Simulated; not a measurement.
# How long does HSE06 take for Li63MgO32?

The system is a supercell of composition Li63MgO32. A run at the HSE06 level (96 atoms, 1×1×1 shifted k mesh) finished in 22 s, on one NVIDIA GB200 GPU and 8 threads of an Arm Neoverse V2. Every run below took under a minute.

Cell: 96 atoms, edges of 9.160 Å, angles of 90°, 8.01 Å³ per atom. Single point with forces, populations and analysis of states, computed with an electronic-structure code. Settings: plane waves to 420 eV with PAW; a 1×1×1 shifted k mesh; spin-polarised; symmetry off. HSE06 took 22 s on one NVIDIA GB200 GPU and 8 threads of an Arm Neoverse V2. Result: gap 1.55 eV, largest force 0.245 eV/Å, net moment 1.00 μB.

Starting cell: 96 atoms, edges of 9.160 Å, angles of 90°, 8.01 Å³ per atom. Its atoms' positions may differ from those above. Relaxation of the atoms, computed with an electronic-structure code. Further output: populations. Settings: plane waves to 420 eV with PAW; a 1×1×1 shifted k mesh; spin-polarised; symmetry off. PBEsol took 8.0 s on one NVIDIA GB200 GPU and 8 threads of an Arm Neoverse V2. Result: gap 0.69 eV, net moment 1.00 μB.

The HSE06 run was launched with `dft run in.yaml --threads 8 --pin off --max-ram 118750MiB --runs-dir r --events-out ev --progress --plain --backend cuda --devices 0, --max-vram 170GiB`.

Each time is the wall time of a single run on a shared host, where other jobs can slow it. Other jobs may have used the GPU too. The times of the program are those of a development build of December 2026. With spin, its times can include a search for a lower state. Gaps lie between the cell's highest filled and lowest empty level on the k mesh. The results hold for the settings shown, and need not be converged.
